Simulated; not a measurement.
# C4H4BrClO at 3 levels of theory: results, times and hardware

C4H4BrClO (SMILES O=C=C(CCl)CBr) has 11 atoms, and is taken here as neutral and with spin multiplicity 1. A run at the CCSD(T)/def2-SVP level (140 basis functions) finished in 37 s, on 4 threads of an Arm Neoverse V1. Every run below took under a minute.

Neighbour distances include: C–Br 2.00 Å, C–Cl 1.83 Å, C–O 1.16 Å, C–C 1.33 to 1.50 Å. Single points, computed with an electronic-structure code. Each run used 4 threads of an Arm Neoverse V1.

| Method | Basis | Energy (hartree) | Correlation energy (hartree) | Wall time | Notes |
| --- | --- | --- | --- | --- | --- |
| MP2 | def2-TZVPP (301 functions) | −3261.98344 | −1.33616 | 9.6 s | 19 frozen orbitals |
| CCSD(T) | def2-SVP (140 functions) | −3261.06100 | −1.15374 | 37 s | 19 frozen orbitals |

No ratio is drawn from the two times, since the runs differ in settings.

Another geometry was used too. Neighbour distances include: C–Br 1.98 Å, C–Cl 1.81 Å, C–O 1.16 Å, C–C 1.30 to 1.50 Å. Single point, computed with an electronic-structure code. Settings: def2-SVP (140 functions); no search from other starts. r²SCAN-D4 took 2.3 s on 4 threads of an Arm Neoverse V1. Result: energy −3263.59247 hartree.

The CCSD(T)/def2-SVP run was launched with `dft run input.yaml --threads 4 --pin off --max-ram 7830MiB --events-out events.jsonl --progress --plain --runs-dir runs`.

Each time is the wall time of a single run on a shared host, where other jobs can slow it. The times of the program are those of a development build of December 2026. Unless noted, its times include a search for a lower state from other starts. The results hold for the settings shown, and need not be converged.
